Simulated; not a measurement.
# CH4BFO2 at 12 levels of theory: results, times and hardware

CH4BFO2 has 9 atoms, and is taken here as neutral and with spin multiplicity 1. A run at the CCSD(T)/def2-TZVPP level (211 basis functions) finished in 87 s, on 4 threads of an Arm Neoverse V1.

Neighbour distances include: B–F 1.33 Å, C–O 1.41 Å, B–O 1.35 Å, O–H 0.96 Å. The geometry need not be a minimum. Single points, run with an electronic-structure code. Each run used 4 threads of an Arm Neoverse V1.

| Method | Basis | Energy (hartree) | Correlation energy (hartree) | HOMO–LUMO gap (eV) | Wall time | Notes |
| --- | --- | --- | --- | --- | --- | --- |
| BLYP-D4 | def2-TZVPP (211 functions) | −315.89980 | – | – | 1.3 s |  |
| PBE-D4 | def2-TZVPP (211 functions) | −315.60543 | – | – | 1.4 s |  |
| B97M-V | def2-TZVPP (211 functions) | −315.88277 | – | – | 6.5 s |  |
| r²SCAN-D4 | def2-TZVPP (211 functions) | −315.79941 | – | – | 2.8 s |  |
| HF | STO-3G (29 functions) | −309.99144 | – | – | 0.10 s |  |
| B3LYP-D4 | def2-TZVPP (211 functions) | −315.97025 | – | – | 1.8 s |  |
| PBE0-D4 | def2-TZVPP (211 functions) | −315.61740 | – | 9.58 | 2.0 s |  |
| ωB97M-V | def2-TZVPP (211 functions) | −315.85543 | – | – | 5.5 s |  |
| B2PLYP | def2-TZVPP (211 functions) | −315.74668 | – | – | 3.1 s | 5 frozen orbitals |
| MP2 | def2-QZVPP (405 functions) | −315.43998 | −1.06833 | – | 18 s | 5 frozen orbitals |
| RPA@PBE | def2-TZVPP (211 functions) | −315.83118 | −1.53025 | – | 3.3 s | 5 frozen orbitals |
| CCSD(T) | def2-TZVPP (211 functions) | −315.39820 | −1.04139 | – | 87 s | 5 frozen orbitals |

At the same numerical settings on the same kind of machine, B2PLYP/def2-TZVPP took about 2.3 times as long as PBE-D4/def2-TZVPP, RPA@PBE/def2-TZVPP about 2.4 times and CCSD(T)/def2-TZVPP about 64 times. No ratio to PBE-D4/def2-TZVPP is drawn for MP2/def2-QZVPP, since the runs differ in settings.

The CCSD(T)/def2-TZVPP run was launched with `dft run in.yaml --threads 4 --pin off --events-out ev --progress --plain --max-ram 9574MiB`.

Each time is the wall time of a single run on a host shared with other jobs, which makes it rough. The times of the program are those of a development build of December 2026. Unless noted, its times include a search for a lower state from other starts. Results belong to these settings; their convergence is not shown here.
